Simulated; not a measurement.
How long does CCSD(T) take for CH5AlSSi?

CH5AlSSi (SMILES C[SiH]1[AlH][S]1) has 9 atoms, and is taken here as neutral and with spin multiplicity 1. A run at the CCSD(T)/def2-SVP level (93 basis functions) took 15 s, on 2 threads of an Intel Xeon at 2.5 GHz (Skylake/Cascade Lake). Every run below took under a minute.

Neighbour distances include: Si–S 2.23 Å, Al–S 2.18 Å, Al–Si 2.33 Å, Si–C 1.88 Å. Single points, computed with an electronic-structure code. Each run used 2 threads of an Intel Xeon at 2.5 GHz (Skylake/Cascade Lake).

Method   Basis                       Energy (hartree)  Correlation energy (hartree)  Wall time  Notes
MP2      def2-TZVPP (227 functions)  −969.78956        −0.54300                      20 s       16 frozen orbitals
CCSD(T)  def2-SVP (93 functions)     −969.37047        −0.49416                      15 s       16 frozen orbitals

No ratio is drawn from the two times, since the runs differ in settings.

The CCSD(T)/def2-SVP run was launched with:
    dft run input.yaml --threads 2 --pin off --max-ram 4350MiB --events-out events.jsonl --progress --plain --runs-dir runs

Times are wall-clock times, each measured once on a shared host, where other jobs can slow it. The times of the program are those of a development build of December 2026. Unless noted, its times include a search for a lower state from other starts. The results hold for the settings shown, and need not be converged.
